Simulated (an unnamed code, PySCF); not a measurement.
# The cost of calculations on C3H8FNSi

C3H8FNSi (SMILES FC1CN[SiH2]C1) has 14 atoms, and is taken here as neutral and with spin multiplicity 1.

Neighbour distances include: Si–N 1.71 Å, Si–C 1.90 Å, C–F 1.39 Å, C–N 1.45 Å. Single points, run with the unnamed code. Each one ran with 2 threads of an Intel Xeon at 2.7 GHz.

| Method | Basis | Energy (hartree) | Wall time | Notes |
| --- | --- | --- | --- | --- |
| r²SCAN-D4 | def2-SVP (128 functions) | −562.76599 | 2.2 s | no search from other starts |
| HF | STO-3G (42 functions) | −554.29443 | 0.33 s |  |

No ratio is drawn from the two times, since the runs differ in settings.

Another geometry was used too. Neighbour distances include: Si–N 1.73 Å, Si–C 1.89 Å, C–F 1.39 Å, C–N 1.45 Å. NMR calculation with field gradients, run with PySCF 2.14.0 (with in-house routines). Settings: IGLO-III (299 functions); density fitting; PBE0. Result: mean C shielding 127.2 ppm, mean H shielding 28.31 ppm, HOMO–LUMO gap 7.21 eV.

The r²SCAN-D4/def2-SVP run was launched with `dft run input.yaml --threads 2 --pin off --max-ram 4350MiB --events-out events.jsonl --progress --plain --runs-dir runs`.

Times are wall-clock times, each measured once on a shared host, where other jobs can slow it. The unnamed code was a development build of December 2026, and later builds may differ in speed. Unless noted, its times include a search for a lower state from other starts. The results hold for the settings shown, and need not be converged.
